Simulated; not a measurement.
# The cost of calculations on C3H5F3O

C3H5F3O (SMILES OC(CF)C(F)F) has 12 atoms, and is taken here as neutral and with spin multiplicity 1. A run at the CCSD(T)/def2-TZVPP level (287 basis functions) took 2.4 min, on 8 threads of an Intel Xeon Platinum 8581C (Emerald Rapids). Every run below took under five minutes.

Neighbour distances include: C–F 1.35 to 1.39 Å, C–O 1.40 Å, C–C 1.51 to 1.52 Å, O–H 0.96 Å. Single points, computed with an electronic-structure code. Each run used 8 threads of an Intel Xeon Platinum 8581C (Emerald Rapids).

| Method | Basis | Energy (hartree) | Correlation energy (hartree) | HOMO–LUMO gap (eV) | Dipole (D) | Wall time | Notes |
| --- | --- | --- | --- | --- | --- | --- | --- |
| LDA | def2-TZVPP (287 functions) | −488.77420 | – | 6.76 | – | 0.80 s |  |
| BLYP-D4 | def2-TZVPP (287 functions) | −492.21051 | – | 6.80 | – | 1.1 s |  |
| B97M-V | def2-TZVPP (287 functions) | −492.15476 | – | 7.71 | – | 3.4 s |  |
| r²SCAN-D4 | def2-TZVPP (287 functions) | −492.05978 | – | 7.78 | 0.99 | 2.1 s | also forces |
| BHLYP-D4 | def2-TZVPP (287 functions) | −492.07546 | – | 12.02 | – | 1.6 s |  |
| HSE06-D4 | def2-TZVPP (287 functions) | −491.76713 | – | 8.79 | – | 1.8 s |  |
| PBE0-D4 | def2-TZVPP (287 functions) | −491.78950 | – | 9.58 | – | 1.6 s |  |
| PBE-QIDH | def2-TZVPP (287 functions) | −491.72101 | – | – | – | 3.1 s | 7 frozen orbitals |
| MP2 | def2-QZVPP (549 functions) | −491.52787 | −1.60762 | – | – | 14 s | 7 frozen orbitals |
| RPA@PBE | def2-TZVPP (287 functions) | −492.09718 | −2.28160 | – | – | 3.3 s | 7 frozen orbitals |
| CCSD(T) | def2-TZVPP (287 functions) | −491.45956 | −1.56079 | – | – | 2.4 min | 7 frozen orbitals |

With matching settings and hardware, PBE-QIDH/def2-TZVPP took about 2.7 times as long as BLYP-D4/def2-TZVPP, RPA@PBE/def2-TZVPP about 2.8 times and CCSD(T)/def2-TZVPP about 130 times. No ratio to BLYP-D4/def2-TZVPP is drawn for r²SCAN-D4/def2-TZVPP or MP2/def2-QZVPP, since the runs differ in settings.

The CCSD(T)/def2-TZVPP run was launched with `dft run in.yaml --threads 8 --pin off --events-out ev --progress --plain --max-ram 18278MiB`.

Each time is the wall time of a single run on a shared host, where other jobs can slow it. The times of the program are those of a development build of December 2026. Unless noted, its times include a search for a lower state from other starts. The results hold for the settings shown, and need not be converged.
